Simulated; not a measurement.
How long does HSE06 take for ScSi11O23?

The system is a supercell of composition ScSi11O23 with a charge of −1 per cell. A run at the HSE06 level (35 atoms, 1×1×1 shifted k mesh) took 9.3 s, on one NVIDIA H100 GPU and 5 threads of an AMD EPYC 7R13 (Zen 3).

Cell: 35 atoms, edges of 9.902, 9.902 and 5.443 Å, angles of 90°, 90° and 120°, 13.20 Å³ per atom. Single points with forces, populations and analysis of states, computed with an electronic-structure code. Settings: a 1×1×1 shifted k mesh; no spin polarisation; symmetry off.

Method  Basis        Gap (eV)  Largest force (eV/Å)  Wall time  Hardware
r²SCAN  PAW, 500 eV  4.29      0.503                 13 s       5 threads, AMD EPYC 7R13 (Zen 3)
HSE06   PAW, 420 eV  5.29      0.537                 9.3 s      1 × NVIDIA H100 + 5 threads, AMD EPYC 7R13 (Zen 3)

No cost ratio is given, since the runs differ in hardware and settings. The forces show that the atoms are well away from equilibrium.

The HSE06 run was launched with:
    dft run in.yaml --threads 5 --pin off --max-ram 61750MiB --runs-dir r --events-out ev --progress --plain --backend cuda --devices 0, --max-vram 37GiB

Each time is the wall time of a single run on a shared host, where other jobs can slow it. Other jobs may have used the GPU too. The times of the program are those of a development build of December 2026. Gaps lie between the cell's highest filled and lowest empty level on the k mesh. The 1×1×1 mesh is coarse, and a denser one would cost more. The results hold for the settings shown, and need not be converged.
